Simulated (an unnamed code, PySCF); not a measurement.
# The cost of calculations on C6H5NP2

C6H5NP2 (SMILES Cc1pccpc1C#N) has 14 atoms, and is taken here as neutral and with spin multiplicity 1. A run at the CCSD(T)/def2-SVP level (159 basis functions) finished in 50 s in the unnamed code, on 4 threads of an Arm Neoverse V1.

Neighbour distances: C–P 1.74 to 1.77 Å, C–N 1.17 Å, C–C 1.39 to 1.51 Å, C–H 1.10 Å. Single points, computed with the unnamed code. Hardware for each run: 4 threads of an Arm Neoverse V1.
- MP2 (def2-TZVPP, 371 functions; 17 frozen orbitals): 17 s; energy −967.54870 hartree, correlation energy −1.43139 hartree
- CCSD(T) (def2-SVP, 159 functions; 17 frozen orbitals): 50 s; energy −966.84263 hartree, correlation energy −1.27863 hartree

No ratio is drawn from the two times, since the runs differ in settings.

Another geometry was used too. Neighbour distances: C–P 1.74 to 1.76 Å, C–N 1.15 Å, C–C 1.37 to 1.50 Å, C–H 1.09 Å. NMR calculation with field gradients and a triplet excitation, run with PySCF 2.14.0 (with in-house routines). Settings: pcSseg-1 (192 functions); density fitting; PBE0. Result: mean C shielding 48.9 ppm, mean H shielding 25.85 ppm, HOMO–LUMO gap 4.48 eV.

Neighbour distances: C–P 1.74 to 1.76 Å, C–N 1.15 Å, C–C 1.37 to 1.50 Å, C–H 1.09 Å. Single point, run with the unnamed code. Settings: def2-SVP (159 functions); no search from other starts. r²SCAN-D4 took 2.7 s on 4 threads of an Arm Neoverse V1. Result: energy −968.42570 hartree.

The CCSD(T)/def2-SVP run was launched with `dft run input.yaml --threads 4 --pin off --max-ram 7830MiB --events-out events.jsonl --progress --plain --runs-dir runs`.

Times are wall-clock times, each measured once on a shared host, where other jobs can slow it. The unnamed code was a development build of December 2026, and later builds may differ in speed. Unless noted, its times include a search for a lower state from other starts. Results belong to these settings; their convergence is not shown here.
